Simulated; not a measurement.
# How long does RPA@PBE take for WSe2?

WSe2 has 3 atoms, and is taken here with a charge of +1 and with spin multiplicity 2. A run at the RPA@PBE/def2-TZVP level (136 basis functions) finished in 3.0 s, on 4 threads of an Intel Xeon Platinum 8488C (Sapphire Rapids), building on an earlier run. Every run below took under a minute.

Neighbour distances: W–Se 2.37 Å, Se–Se 2.31 Å. Single points, computed with an electronic-structure code. Settings: def2-TZVP (136 functions); unrestricted; no search from other starts; core potential; started from an earlier run. Hardware for each run: 4 threads of an Intel Xeon Platinum 8488C (Sapphire Rapids).

| Method | Energy (hartree) | Correlation energy (hartree) | Wall time | Notes |
| --- | --- | --- | --- | --- |
| BLYP-D4 | −4869.96775 | – | 1.9 s |  |
| PBE-D4 | −4869.21957 | – | 2.0 s | also forces |
| B97M-V | −4868.99656 | – | 6.5 s |  |
| r²SCAN-D4 | −4869.90330 | – | 8.0 s |  |
| B3LYP-D4 | −4869.97588 | – | 4.2 s |  |
| PBE0-D4 | −4869.30953 | – | 4.3 s |  |
| ωB97X-V | −4869.37785 | – | 12 s |  |
| RPA@PBE | −4866.95743 | −1.23513 | 3.0 s | 18 frozen orbitals |

No ratio to PBE-D4 is drawn for the higher levels, since the runs differ in settings. ⟨S²⟩ of the unrestricted determinant reaches 1.87, against 0.75 for a pure spin state.

The RPA@PBE run was launched with `dft run in.yaml --threads 4 --pin off --events-out ev --progress --plain --max-ram 3916MiB`.

Times are wall-clock times, each measured once on a shared host, where other jobs can slow it. The program was a development build of December 2026, and later builds may differ in speed. The results hold for the settings shown, and need not be converged.
